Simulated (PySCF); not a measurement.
C2H8O3SSi3: results and run times by method

C2H8O3SSi3 (SMILES CC(=S)[SiH]1O[SiH2]O[SiH2]O1) has 17 atoms, and is taken here as neutral and with spin multiplicity 1. An NMR calculation at the PBE0/pcSseg-1 level (221 basis functions) needed 91 s in PySCF, on 1 thread of an Arm Neoverse N1.

Neighbour distances include: C–S 1.63 Å, Si–O 1.66 to 1.67 Å, Si–C 1.90 Å, C–C 1.49 Å. NMR calculations, run with PySCF 2.14.0 (with in-house routines). Settings: pcSseg-1 (221 functions); density fitting. Each run used 1 thread of an Arm Neoverse N1.

Method   Mean C shielding (ppm)  Mean H shielding (ppm)  HOMO–LUMO gap (eV)  Wall time  Notes
PBE0     −5.7                    26.67                   4.01                91 s       continuum solvent, chloroform; also field gradients and a triplet excitation
ωB97X-D  −6.0                    26.97                   7.57                1.8 min

No ratio is drawn from the two times, since the runs differ in settings.

Each time is the wall time of a single run on a host shared with other jobs, which makes it rough. The results hold for the settings shown, and need not be converged.
